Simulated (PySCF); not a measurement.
# How long does PBE0 take for CH4GeNP?

CH4GeNP (SMILES N#[C][GeH2][PH2]) has 8 atoms, and is taken here as neutral and with spin multiplicity 1. A TDDFT calculation at the PBE0/def2-SVPD level (134 basis functions) took 9.3 s in PySCF, on 1 thread of an Arm Neoverse V2. Every run below took under a minute.

Neighbour distances include: Ge–P 2.29 Å, Ge–C 1.92 Å, C–N 1.14 Å, Ge–H 1.51 Å. TDDFT calculation with polarisability, run with PySCF 2.14.0 (with in-house routines). Settings: def2-SVPD (134 functions); density fitting. PBE0 (6 singlets and 2 triplets) took 9.3 s on 1 thread of an Arm Neoverse V2. Result: lowest singlet excitation 6.48 eV, HOMO–LUMO gap 7.50 eV.

Another geometry was used too. Neighbour distances include: Ge–P 2.40 Å, Ge–C 1.97 Å, C–N 1.20 Å, Ge–H 1.52 to 1.66 Å. TDDFT calculation with polarisability and fields on a grid, computed with PySCF 2.14.0 (with in-house routines). Settings: def2-SVPD (134 functions); density fitting. CAM-B3LYP (5 singlets and 2 triplets) took 39 s on 1 thread of an Intel Xeon at 2.5 GHz. Result: lowest singlet excitation 5.89 eV, HOMO–LUMO gap 9.09 eV.

Times are wall-clock times, each measured once on a host shared with other jobs, which makes it rough. Results belong to these settings; their convergence is not shown here.
